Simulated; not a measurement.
Timings for CH4BO: PBE, CCSD(T) and more

CH4BO (SMILES [CH2]BO) has 7 atoms, and is taken here as neutral and with spin multiplicity 2. A run at the CCSD(T)/def2-TZVPP level (149 basis functions) took 57 s, on 2 threads of an Arm Neoverse V1.

Neighbour distances include: B–O 1.36 Å, B–C 1.54 Å, O–H 0.96 Å, C–H 1.09 Å. Single points, computed with an electronic-structure code. Settings: def2-TZVPP (149 functions); unrestricted. Each run used 2 threads of an Arm Neoverse V1.

Method     Energy (hartree)  Correlation energy (hartree)  Wall time  Notes
PBE-D4     −140.45372        –                             1.8 s
r²SCAN-D4  −140.55715        –                             4.0 s
B3LYP-D4   −140.65119        –                             2.3 s
PBE0-D4    −140.46875        –                             2.4 s
ωB97M-V    −140.57176        –                             7.5 s
CCSD(T)    −140.34688        −0.52997                      57 s       3 frozen orbitals

No ratio to PBE-D4 is drawn for the higher levels, because of different settings or searches for a lower state.

The CCSD(T) run was launched with:
    dft run in.yaml --threads 2 --pin off --events-out ev --progress --plain --max-ram 4352MiB

Times are wall-clock times, each measured once on a shared host, where other jobs can slow it. The program was a development build of December 2026, and later builds may differ in speed. Unless noted, its times include a search for a lower state from other starts. The results hold for the settings shown, and need not be converged.
